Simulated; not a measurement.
# What PBEsol and HSE06 cost for Zn2SeS

The system is a periodic cell of composition Zn2SeS. A run at the HSE06 level (64 atoms, 1×1×1 k mesh) needed 37 s, on one NVIDIA GB300 GPU and 8 threads of an Arm Neoverse V2. Every run below took under a minute.

Cell: 64 atoms, space group P1, edges of 10.987 Å, angles of 90°, 20.72 Å³ per atom. Single point with forces, populations and analysis of states, computed with an electronic-structure code. Settings: plane waves to 420 eV with PAW; a 1×1×1 k mesh; no spin polarisation. HSE06 took 37 s on one NVIDIA GB300 GPU and 8 threads of an Arm Neoverse V2. Result: gap 2.86 eV, largest force 0.065 eV/Å.

Starting cell: 64 atoms, space group P1, edges of 10.990 Å, angles of 90°, 20.74 Å³ per atom. Relaxation of the atoms and part of the cell, computed with an electronic-structure code. Further output: populations. Settings: plane waves to 420 eV with PAW; a 1×1×1 shifted k mesh; no spin polarisation; symmetry off. PBEsol took 9.4 s on one NVIDIA GB300 GPU and 8 threads of an Arm Neoverse V2. Result: relaxed volume 20.72 Å³/atom, gap 2.64 eV.

The HSE06 run was launched with `dft run in.yaml --threads 8 --pin off --max-ram 118750MiB --runs-dir r --events-out ev --progress --plain --backend cuda --devices 0,`.

Each time is the wall time of a single run on a host shared with other jobs, which makes it rough. Other jobs may have used the GPU too. The program was a development build of December 2026, and later builds may differ in speed. Gaps are read on the k mesh, which can miss the band edges. The results hold for the settings shown, and need not be converged.
